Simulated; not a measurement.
# The cost of calculations on LiAgF2

The system is a crystal of composition LiAgF2. A run at the HSE06 level (8 atoms, 4×4×4 k mesh) finished in 1.7 min, on 4 threads of an Intel Xeon at 2.7 GHz. Every run below took under five minutes.

Cell: 8 atoms, space group I-42d, edges of 5.121 Å, angles of 116.8°, 116.8° and 95.7°, 12.39 Å³ per atom. Single points with forces, stress and bands on a path, computed with an electronic-structure code. Settings: no spin polarisation. Each one ran with 4 threads of an Intel Xeon at 2.7 GHz.

| Method | Basis | k mesh | Gap (eV) | Pressure (GPa) | Largest force (eV/Å) | Wall time | Notes |
| --- | --- | --- | --- | --- | --- | --- | --- |
| PBE | PAW, 420 eV | 6×6×6 | 1.34 | 3.8 | 0.043 | 7.4 s |  |
| r²SCAN | PAW, 500 eV | 6×6×6 | 1.81 | 0.0 | 0.000 | 8.1 s |  |
| HSE06 | PAW, 420 eV | 4×4×4 | 3.28 | 2.2 | 0.037 | 1.7 min | also fields on a grid |
| PBE0 | PAW, 420 eV | 4×4×4 | 4.03 | 2.0 | 0.028 | 1.9 min |  |

No ratio to PBE is drawn for r²SCAN, HSE06 or PBE0, since the runs differ in settings.

Starting cell: 8 atoms, space group I-42d, edges of 5.561 Å, angles of 124.7°, 124.7° and 82°, 13.97 Å³ per atom. Relaxation of cell and atoms, run with an electronic-structure code. Settings: plane waves to 500 eV with PAW; a 6×6×6 k mesh; no spin polarisation. r²SCAN took 86 s on 4 threads of an Intel Xeon at 2.7 GHz. Result: relaxed volume 12.39 Å³/atom, gap 1.81 eV.

The HSE06 run was launched with `dft run input.yaml --threads 4 --pin off --max-ram 5529MiB --backend cpu --events-out ev --progress --plain --runs-dir out`.

Times are wall-clock times, each measured once on a shared host, where other jobs can slow it. The times of the program are those of a development build of December 2026. Gaps are read on the k mesh, which can miss the band edges. The results hold for the settings shown, and need not be converged.
